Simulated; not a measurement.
# Timings for CH4Sn: r²SCAN, CCSD(T) and more

CH4Sn (SMILES [CH2][SnH2-]) has 6 atoms, and is taken here with a charge of −1 and with spin multiplicity 2. A run at the CCSD(T)/def2-SVPD level (84 basis functions) finished in 17 s, on 1 thread of an Intel Xeon Platinum 8488C (Sapphire Rapids). Every run below took under a minute.

Neighbour distances: Sn–C 2.19 Å, Sn–H 1.81 Å, C–H 1.10 Å. Single points, run with an electronic-structure code. Settings: unrestricted; core potential. Each one ran with 1 thread of an Intel Xeon Platinum 8488C (Sapphire Rapids).
- PBE0 (def2-TZVPD, 129 functions; also forces): 4.2 s; energy −254.72368 hartree
- MP2 (def2-TZVPPD, 161 functions; 5 frozen orbitals): 4.8 s; energy −253.99751 hartree, correlation energy −0.49868 hartree
- CCSD(T) (def2-SVPD, 84 functions; 5 frozen orbitals): 17 s; energy −253.75637 hartree, correlation energy −0.31227 hartree

No ratio to PBE0/def2-TZVPD is drawn for MP2/def2-TZVPPD or CCSD(T)/def2-SVPD, since the runs differ in settings. The highest filled level lies above zero in at least one run, where the extra charge is then held only by the finite basis.

Another geometry was used too. Neighbour distances: Sn–C 2.17 Å, Sn–H 1.91 Å, C–H 1.09 Å. Single point, run with an electronic-structure code. Settings: def2-SVPD (84 functions); unrestricted; no search from other starts; core potential. r²SCAN-D4 took 2.3 s on 1 thread of an Intel Xeon Platinum 8488C (Sapphire Rapids). Result: energy −254.77128 hartree.

The CCSD(T)/def2-SVPD run was launched with `dft run input.yaml --threads 1 --pin off --max-ram 2610MiB --events-out events.jsonl --progress --plain --runs-dir runs`.

Each time is the wall time of a single run on a host shared with other jobs, which makes it rough. The times of the program are those of a development build of December 2026. Unless noted, its times include a search for a lower state from other starts. The results hold for the settings shown, and need not be converged.
